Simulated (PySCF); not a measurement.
# What ωB97X-D and PBE0 cost for C7H5ClF4

C7H5ClF4 (SMILES FC(F)=C(F)C1CC12CC2(F)Cl) has 17 atoms, and is taken here as neutral and with spin multiplicity 1. An NMR calculation at the PBE0/pcSseg-1 level (236 basis functions) finished in 32 s in PySCF, on 2 threads of an Intel Xeon Platinum 8488C (Sapphire Rapids). Every run below took under five minutes.

Neighbour distances: C–Cl 1.75 Å, C–F 1.31 to 1.34 Å, C–C 1.33 to 1.52 Å, C–H 1.09 Å. NMR calculations, run with PySCF 2.14.0 (with in-house routines). Settings: density fitting. Each run used 2 threads of an Intel Xeon Platinum 8488C (Sapphire Rapids).
- PBE0 (pcSseg-1, 236 functions; also field gradients and fields on a grid): 32 s; mean C shielding 116.4 ppm, mean H shielding 29.59 ppm, HOMO–LUMO gap 7.08 eV
- ωB97X-D (pcSseg-2, 509 functions): 2.0 min; mean C shielding 114.3 ppm, mean H shielding 29.65 ppm, HOMO–LUMO gap 10.62 eV

No ratio is drawn from the two times, since the runs differ in settings.

Times are wall-clock times, each measured once on a host shared with other jobs, which makes it rough. The results hold for the settings shown, and need not be converged.
